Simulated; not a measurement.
# C10H14Cl2FeO4: results and run times by method

C10H14Cl2FeO4 has 31 atoms, and is taken here as neutral and with spin multiplicity 5, which need not be its ground state. A run at the PBE0-D4/def2-TZVP level (637 basis functions) finished in 2.1 min, on 8 threads of an Arm Neoverse V2. Every run below took under five minutes.

Neighbour distances include: Fe–Cl 2.34 Å, Fe–O 2.08 Å, C–O 1.27 Å, C–C 1.42 to 1.52 Å. Single points, run with an electronic-structure code. Settings: def2-TZVP (637 functions); unrestricted; no search from other starts; density fitting. Each run used 8 threads of an Arm Neoverse V2.
- PBE-D4 (started from an earlier run): 44 s; energy −2873.55737 hartree
- r²SCAN-D4 (started from an earlier run): 87 s; energy −2874.51703 hartree
- PBE0-D4: 2.1 min; energy −2873.62329 hartree

No ratio to PBE-D4 is drawn for r²SCAN-D4 or PBE0-D4, because of different settings or a start from an earlier run. ⟨S²⟩ of the unrestricted determinant reaches 6.88, against 6.00 for a pure spin state.

The PBE0-D4 run was launched with `dft run in.yaml --threads 8 --pin off --events-out ev --progress --plain --max-ram 19148MiB`.

Each time is the wall time of a single run on a host shared with other jobs, which makes it rough. The program was a development build of December 2026, and later builds may differ in speed. The results hold for the settings shown, and need not be converged.
